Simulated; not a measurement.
Timings for Ge10H2: PBE, HSE06 and more

The system is a slab of composition Ge10H2. A run at the HSE06 level (12 atoms, 6×6×1 k mesh) finished in 6.5 min, on 2 threads of an Intel Xeon Platinum 8488C (Sapphire Rapids).

Cell: 12 atoms, edges of 4.074, 4.074 and 31.296 Å, angles of 90°, 90° and 120°. Single points, computed with an electronic-structure code. Settings: plane waves to 420 eV with PAW; no spin polarisation. Each one ran with 2 threads of an Intel Xeon Platinum 8488C (Sapphire Rapids).

Method  k mesh   Gap (eV)  Wall time  Notes
PBE     12×12×1  0.17      37 s       also forces and fields on a grid
HSE06   6×6×1    0.78      6.5 min

No ratio is drawn from the two times, since the runs differ in settings.

Another structure of this composition, at the start: 12 atoms, edges of 3.998, 3.998 and 31.032 Å, angles of 90°, 90° and 120°. Relaxation of the atoms, computed with an electronic-structure code. Further output: fields on a grid. Settings: plane waves to 500 eV with PAW (an earlier set); a 9×9×1 k mesh; no spin polarisation. r²SCAN+rVV10 took 5.7 min on 2 threads of an AMD EPYC 7R43 (Zen 3). Result: gap 0.63 eV.

The HSE06 run was launched with:
    dft run input.yaml --threads 2 --pin off --max-ram 5120MiB --backend cpu --events-out ev --progress --plain --runs-dir out

Each time is the wall time of a single run on a shared host, where other jobs can slow it. The program was a development build of December 2026, and later builds may differ in speed. Gaps lie between the cell's highest filled and lowest empty level on the k mesh. Results belong to these settings; their convergence is not shown here.
